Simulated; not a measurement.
# C5H13In at 11 levels of theory: results, times and hardware

C5H13In (SMILES CC(C)(C)[CH2][InH2]) has 19 atoms, and is taken here as neutral and with spin multiplicity 1. A run at the CCSD(T)/def2-SVP level (161 basis functions) needed 18 s, on 4 threads of an AMD EPYC 9R45 (Zen 5). Every run below took under a minute.

Neighbour distances: In–C 2.17 Å, C–C 1.53 Å, In–H 1.73 Å, C–H 1.09 to 1.10 Å. Single points, run with an electronic-structure code. Settings: core potential. Hardware for each run: 4 threads of an AMD EPYC 9R45 (Zen 5).

| Method | Basis | Energy (hartree) | Correlation energy (hartree) | HOMO–LUMO gap (eV) | Dipole (D) | Wall time | Notes |
| --- | --- | --- | --- | --- | --- | --- | --- |
| LDA | def2-TZVPP (387 functions) | −386.31537 | – | 3.65 | – | 1.9 s |  |
| revPBE-D4 | def2-TZVPP (387 functions) | −388.56837 | – | 3.84 | – | 1.9 s |  |
| B97M-V | def2-TZVPP (387 functions) | −388.55358 | – | 4.04 | – | 7.0 s |  |
| r²SCAN-D4 | def2-TZVPP (387 functions) | −388.48424 | – | 4.26 | 1.01 | 3.8 s | also forces |
| HSE06-D4 | def2-TZVPP (387 functions) | −388.28479 | – | 4.86 | – | 3.5 s |  |
| PBE0-D4 | def2-TZVPP (387 functions) | −388.30060 | – | 5.61 | – | 3.0 s |  |
| ωB97X-V | def2-TZVPP (387 functions) | −388.46727 | – | 9.61 | – | 7.0 s |  |
| B2PLYP | def2-TZVPP (387 functions) | −388.12253 | – | – | – | 6.5 s | 9 frozen orbitals |
| MP2 | def2-TZVPP (387 functions) | −387.34827 | −1.19289 | – | – | 4.5 s | 9 frozen orbitals |
| RPA@PBE | def2-TZVPP (387 functions) | −388.03698 | −1.95115 | – | – | 6.5 s | 9 frozen orbitals |
| CCSD(T) | def2-SVP (161 functions) | −386.87681 | −0.94053 | – | – | 18 s | 9 frozen orbitals |

At the same numerical settings on the same kind of machine, B2PLYP/def2-TZVPP took about 3.3 times as long as LDA/def2-TZVPP, MP2/def2-TZVPP about 2.3 times and RPA@PBE/def2-TZVPP about 3.3 times. No ratio to LDA/def2-TZVPP is drawn for r²SCAN-D4/def2-TZVPP or CCSD(T)/def2-SVP, since the runs differ in settings.

The CCSD(T)/def2-SVP run was launched with `dft run in.yaml --threads 4 --pin off --events-out ev --progress --plain --max-ram 11315MiB`.

Times are wall-clock times, each measured once on a host shared with other jobs, which makes it rough. The program was a development build of December 2026, and later builds may differ in speed. Unless noted, its times include a search for a lower state from other starts. The results hold for the settings shown, and need not be converged.
